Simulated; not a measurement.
# The cost of calculations on C4H12Cl2Ga2

C4H12Cl2Ga2 has 20 atoms, and is taken here as neutral and with spin multiplicity 1. A run at the RPA@PBE/def2-SVP level (216 basis functions) finished in 4.5 s, on 4 threads of an AMD EPYC 9R45 (Zen 5), building on an earlier run. Every run below took under ten seconds.

Neighbour distances: Ga–Cl 2.40 Å, Ga–C 1.95 Å, C–H 1.10 Å. Single points, computed with an electronic-structure code. Settings: no search from other starts. Each one ran with 4 threads of an AMD EPYC 9R45 (Zen 5).

| Method | Basis | Energy (hartree) | Correlation energy (hartree) | HOMO–LUMO gap (eV) | Wall time | Notes |
| --- | --- | --- | --- | --- | --- | --- |
| PBE-D4 | def2-SVP (216 functions) | −4927.85253 | – | 5.87 | 1.6 s | started from an earlier run |
| r²SCAN-D4 | def2-TZVP (366 functions) | −4929.84905 | – | 6.43 | 5.5 s | started from an earlier run |
| HF | STO-3G (86 functions) | −4867.77202 | – | 14.25 | 0.45 s |  |
| B3LYP-D4 | def2-TZVP (366 functions) | −4930.19425 | – | 7.41 | 6.5 s | started from an earlier run |
| PBE0-D4 | def2-SVP (216 functions) | −4928.05352 | – | 7.95 | 2.5 s | started from an earlier run |
| MP2 | def2-SVP (216 functions) | −4924.52518 | −1.29175 | – | 2.6 s | 32 frozen orbitals; started from an earlier run |
| RPA@PBE | def2-SVP (216 functions) | −4925.19596 | −2.05425 | – | 4.5 s | 32 frozen orbitals; started from an earlier run |

No ratio to PBE-D4/def2-SVP is drawn for the higher levels, because of different settings or a start from an earlier run.

The RPA@PBE/def2-SVP run was launched with `dft run in.yaml --threads 4 --pin off --events-out ev --progress --plain --max-ram 6963MiB`.

Each time is the wall time of a single run on a shared host, where other jobs can slow it. The times of the program are those of a development build of December 2026. Results belong to these settings; their convergence is not shown here.
